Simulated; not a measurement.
# C6H20N2O2Si2W: results and run times by method

C6H20N2O2Si2W has 33 atoms, and is taken here with a charge of −1 and with spin multiplicity 2. A run at the PBE0-D4/def2-TZVP level (544 basis functions) needed 17 s, on one NVIDIA H100 GPU and 2 threads of an AMD EPYC 7R13 (Zen 3).

Neighbour distances include: W–Si 3.38 Å, W–O 1.90 Å, W–N 1.77 to 1.78 Å, Si–O 1.71 Å. Single points, run with an electronic-structure code. Settings: def2-TZVP (544 functions); unrestricted; no search from other starts; density fitting; core potential. Each one ran with one NVIDIA H100 GPU and 2 threads of an AMD EPYC 7R13 (Zen 3).
- PBE-D4 (started from an earlier run): 21 s; energy −1146.38683 hartree
- BHLYP-D4 (started from an earlier run): 12 s; energy −1146.83178 hartree
- PBE0-D4: 17 s; energy −1146.41715 hartree

No ratio to PBE-D4 is drawn for BHLYP-D4 or PBE0-D4, because of different settings or a start from an earlier run. The highest filled level lies above zero in at least one run, where the extra charge is then held only by the finite basis.

The PBE0-D4 run was launched with `dft run in.yaml --threads 2 --pin off --events-out ev --progress --plain --max-ram 32768MiB --backend cuda --devices 0, --max-vram 18GiB`.

Each time is the wall time of a single run on a shared host, where other jobs can slow it. Other jobs may have used the GPU too. The times of the program are those of a development build of December 2026. Results belong to these settings; their convergence is not shown here.
